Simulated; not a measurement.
# The cost of calculations on C2H3NOSe

C2H3NOSe has 8 atoms, and is taken here as neutral and with spin multiplicity 1. A run at the CCSD(T)/def2-TZVPP level (214 basis functions) took 2.2 min, on 4 threads of an Arm Neoverse V1.

Neighbour distances include: C–Se 1.88 Å, C–O 1.36 to 1.47 Å, C–N 1.28 to 1.46 Å, C–C 1.83 Å. Single points, computed with an electronic-structure code. Each one ran with 4 threads of an Arm Neoverse V1.

| Method | Basis | Energy (hartree) | Correlation energy (hartree) | HOMO–LUMO gap (eV) | Dipole (D) | Wall time | Notes |
| --- | --- | --- | --- | --- | --- | --- | --- |
| PBE-D4 | def2-TZVPP (214 functions) | −2608.98175 | – | 4.66 | 1.64 | 2.0 s | also forces |
| r²SCAN-D4 | def2-TZVPP (214 functions) | −2609.44740 | – | 5.14 | 1.69 | 4.1 s | also forces |
| PBE0-D4 | def2-TZVPP (214 functions) | −2609.05616 | – | 6.75 | – | 2.7 s |  |
| ωB97M-V | def2-TZVPP (214 functions) | −2609.36642 | – | 10.88 | 1.59 | 10 s | also forces |
| ωB97X-V | def2-TZVPP (214 functions) | −2609.28167 | – | 11.18 | – | 7.0 s |  |
| B2PLYP | def2-TZVPP (214 functions) | −2609.03092 | – | – | – | 4.9 s | 13 frozen orbitals |
| MP2 | def2-QZVPP (407 functions) | −2608.08354 | −1.37629 | – | – | 18 s | 13 frozen orbitals |
| CCSD(T) | def2-TZVPP (214 functions) | −2607.73165 | −1.08093 | – | – | 2.2 min | 13 frozen orbitals |

At the same numerical settings on the same kind of machine, r²SCAN-D4/def2-TZVPP took about 2.0 times as long as PBE-D4/def2-TZVPP, and ωB97M-V/def2-TZVPP about 4.9 times. No ratio to PBE-D4/def2-TZVPP is drawn for the other higher levels, since the runs differ in settings.

The CCSD(T)/def2-TZVPP run was launched with `dft run in.yaml --threads 4 --pin off --events-out ev --progress --plain --max-ram 10444MiB`.

Times are wall-clock times, each measured once on a shared host, where other jobs can slow it. The program was a development build of December 2026, and later builds may differ in speed. Unless noted, its times include a search for a lower state from other starts. The results hold for the settings shown, and need not be converged.
